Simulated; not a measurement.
# How long does r²SCAN take for MnSi23C24?

The system is a supercell of composition MnSi23C24 with a charge of −2 per cell. A run at the r²SCAN level (48 atoms, 4×4×2 k mesh) needed 2.8 min, on 4 threads of an Intel Xeon 6975P-C (Granite Rapids). Every run below took under five minutes.

Cell: 48 atoms, edges of 6.190, 6.190 and 15.170 Å, angles of 90°, 90° and 120°, 10.49 Å³ per atom. Single points with forces, stress, populations and field gradients, run with an electronic-structure code. Settings: a 4×4×2 k mesh; spin-polarised. Each run used 4 threads of an Intel Xeon 6975P-C (Granite Rapids).

| Method | Basis | Gap (eV) | Largest force (eV/Å) | Net moment (μB) | Wall time | Notes |
| --- | --- | --- | --- | --- | --- | --- |
| PBE+U | PAW, 420 eV | none | 0.886 | 4.62 | 1.9 min | U = 3.9 eV on Mn |
| r²SCAN | PAW, 500 eV | none | 0.478 | 4.62 | 2.8 min | also fields on a grid |

No cost ratio is given, since the runs differ in settings.

The r²SCAN run was launched with `dft run input.yaml --threads 4 --pin off --max-ram 10240MiB --backend cpu --events-out ev --progress --plain --runs-dir out`.

Each time is the wall time of a single run on a host shared with other jobs, which makes it rough. The program was a development build of December 2026, and later builds may differ in speed. With spin, its times can include a search for a lower state. Results belong to these settings; their convergence is not shown here.
